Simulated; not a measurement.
What PBE and G₀W₀@PBE cost for BeTe

The system is a crystal of composition BeTe. A run at the G₀W₀@PBE level (4 atoms, 6×6×2 k mesh) needed 19 min, on 2 threads of an Intel Xeon Platinum 8259CL (Cascade Lake).

Cell: 4 atoms, space group P6_3mc, edges of 3.987, 3.987 and 6.581 Å, angles of 90°, 90° and 120°, 22.65 Å³ per atom. Single points, computed with an electronic-structure code. Settings: no spin polarisation.

Method      Basis        k mesh  Gap (eV)  Pressure (GPa)  Largest force (eV/Å)  Wall time  Hardware                                                 Notes
PBE         PAW, 420 eV  6×6×4   2.24      0.2             0.006                 2.0 s      4 threads, Arm Neoverse N1                               also forces and stress
r²SCAN      PAW, 500 eV  6×6×4   2.57      0.0             0.000                 5.8 s      2 threads, Arm Neoverse V1                               also forces and stress
HSE06       PAW, 420 eV  6×6×2   2.92      −0.9            0.017                 35 s       4 threads, Arm Neoverse V2                               also forces, stress and bands on a path
HSE06       PAW, 420 eV  6×6×4   2.92      −0.9            0.010                 7.2 min    4 threads, Intel Xeon at 2.5 GHz (Skylake/Cascade Lake)  also forces, stress and bands on a path
PBE0        PAW, 420 eV  6×6×4   3.58      −0.9            0.009                 3.3 min    2 threads, Arm Neoverse V1                               also forces, stress, bands on a path and fields on a grid
G₀W₀@HSE06  PAW, 420 eV  6×6×2   3.38      –               –                     6.3 min    2 threads, Intel Xeon Platinum 8259CL (Cascade Lake)     340 empty bands; screening to 140 eV; contour deformation
G₀W₀@LDA    PAW, 420 eV  6×6×2   3.04      –               –                     4.2 min    2 threads, Intel Xeon Platinum 8259CL (Cascade Lake)     340 empty bands; screening to 140 eV; contour deformation
G₀W₀@PBE    PAW, 420 eV  6×6×2   3.15      –               –                     19 min     2 threads, Intel Xeon Platinum 8259CL (Cascade Lake)     625 empty bands; screening to 210 eV; contour deformation
G₀W₀@PBE    PAW, 420 eV  6×6×2   3.13      –               –                     18 s       1 × NVIDIA H100 + 2 threads, AMD EPYC 7R13 (Zen 3)       496 empty bands; screening to 180 eV; contour deformation

No ratio to PBE is drawn for the higher levels, since the runs differ in hardware and settings. From PBE to HSE06 (6×6×4 mesh) the gap goes from 2.24 to 2.92 eV. The 3.38 eV of G₀W₀@HSE06 is a quasiparticle gap; its starting point has 2.92 eV.

Starting cell: 4 atoms, space group P6_3mc, edges of 3.992, 3.992 and 6.583 Å, angles of 90°, 90° and 120°, 22.71 Å³ per atom. Relaxations of cell and atoms, computed with an electronic-structure code. Settings: a 6×6×4 k mesh; no spin polarisation. Each run used 2 threads of an Arm Neoverse V1.

Method  Basis        Relaxed volume (Å³/atom)  Gap (eV)  Wall time
PBEsol  PAW, 420 eV  22.01                     2.11      11 s
r²SCAN  PAW, 500 eV  22.65                     2.57      18 s

No cost ratio is given, since the runs differ in settings.

The G₀W₀@PBE (CPU) run was launched with:
    dft run input.yaml --threads 2 --pin off --max-ram 3686MiB --backend cpu --events-out ev --progress --plain --runs-dir out

Each time is the wall time of a single run on a host shared with other jobs, which makes it rough. Other jobs may have used the GPU too. The times of the program are those of a development build of December 2026. Gaps are read on the k mesh, which can miss the band edges. The results hold for the settings shown, and need not be converged.
